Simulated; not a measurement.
# How long does r²SCAN take for CrS2?

The system is a crystal of composition CrS2. A relaxation of cell and atoms at the r²SCAN level (3 atoms, 15×15×8 k mesh) finished in 3.1 min, on 1 thread of an Arm Neoverse V2. Every run below took under five minutes.

Starting cell: 3 atoms, space group P-3m1, edges of 3.358, 3.358 and 5.443 Å, angles of 90°, 90° and 120°, 17.72 Å³ per atom. Relaxations of cell and atoms, computed with an electronic-structure code. Further output: populations. Settings: spin-polarised. Each one ran with 1 thread of an Arm Neoverse V2.
- PBE-D3(BJ) (plane waves to 420 eV with PAW; 18×18×8 mesh): 3.1 min; relaxed volume 16.37 Å³/atom, no gap, net moment 2.08 μB
- r²SCAN (plane waves to 500 eV with PAW; 15×15×8 mesh): 3.1 min; relaxed volume 17.75 Å³/atom, no gap, net moment 2.13 μB

No cost ratio is given, since the runs differ in settings.

The r²SCAN run was launched with `dft run input.yaml --threads 1 --pin off --max-ram 2560MiB --backend cpu --events-out ev --progress --plain --runs-dir out`.

Each time is the wall time of a single run on a shared host, where other jobs can slow it. The program was a development build of December 2026, and later builds may differ in speed. With spin, its times can include a search for a lower state. Some runs may not have reached the lowest state. The results hold for the settings shown, and need not be converged.
